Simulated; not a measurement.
# Li6O2 at 3 levels of theory: results, times and hardware

Li6O2 has 8 atoms, and is taken here as neutral and with spin multiplicity 3, which need not be its ground state. A run at the PBE0-D4/def2-TZVP level (146 basis functions) finished in 3.7 s, on 4 threads of an Arm Neoverse V2. Every run below took under ten seconds.

Neighbour distances: Li–O 1.63 to 1.81 Å, Li–Li 2.55 to 3.19 Å. Single points, computed with an electronic-structure code. Settings: def2-TZVP (146 functions); unrestricted; no search from other starts. Each one ran with 4 threads of an Arm Neoverse V2.
- PBE-D4 (started from an earlier run): 3.3 s; energy −195.55354 hartree
- r²SCAN-D4 (started from an earlier run): 4.4 s; energy −195.74048 hartree
- PBE0-D4: 3.7 s; energy −195.56322 hartree

No ratio to PBE-D4 is drawn for r²SCAN-D4 or PBE0-D4, because of different settings or a start from an earlier run.

The PBE0-D4 run was launched with `dft run in.yaml --threads 4 --pin off --events-out ev --progress --plain --max-ram 3916MiB`.

Times are wall-clock times, each measured once on a shared host, where other jobs can slow it. The program was a development build of December 2026, and later builds may differ in speed. Results belong to these settings; their convergence is not shown here.
